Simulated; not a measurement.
# How long does r²SCAN take for AgSnSiH4?

AgSnSiH4 has 7 atoms, and is taken here as neutral and with spin multiplicity 2. A run at the r²SCAN-D4/def2-SVP level (95 basis functions) took 4.5 s, on 2 threads of an Intel Xeon at 2.7 GHz. Every run below took under a minute.

Neighbour distances: Ag–Sn 2.88 Å, Ag–Si 2.35 Å, Sn–H 1.77 to 1.80 Å, Ag–H 1.54 to 1.56 Å. Single points, computed with an electronic-structure code. Settings: unrestricted. Each run used 2 threads of an Intel Xeon at 2.7 GHz.
- r²SCAN-D4 (def2-SVP, 95 functions; no search from other starts; core potential): 4.5 s; energy −652.99314 hartree
- HF (STO-3G, 67 functions): 55 s; energy −11397.66136 hartree

No cost ratio is given, since the runs differ in settings. ⟨S²⟩ of the unrestricted determinant reaches 1.70, against 0.75 for a pure spin state.

The r²SCAN-D4/def2-SVP run was launched with `dft run input.yaml --threads 2 --pin off --max-ram 4350MiB --events-out events.jsonl --progress --plain --runs-dir runs`.

Each time is the wall time of a single run on a host shared with other jobs, which makes it rough. The program was a development build of December 2026, and later builds may differ in speed. Unless noted, its times include a search for a lower state from other starts. Results belong to these settings; their convergence is not shown here.
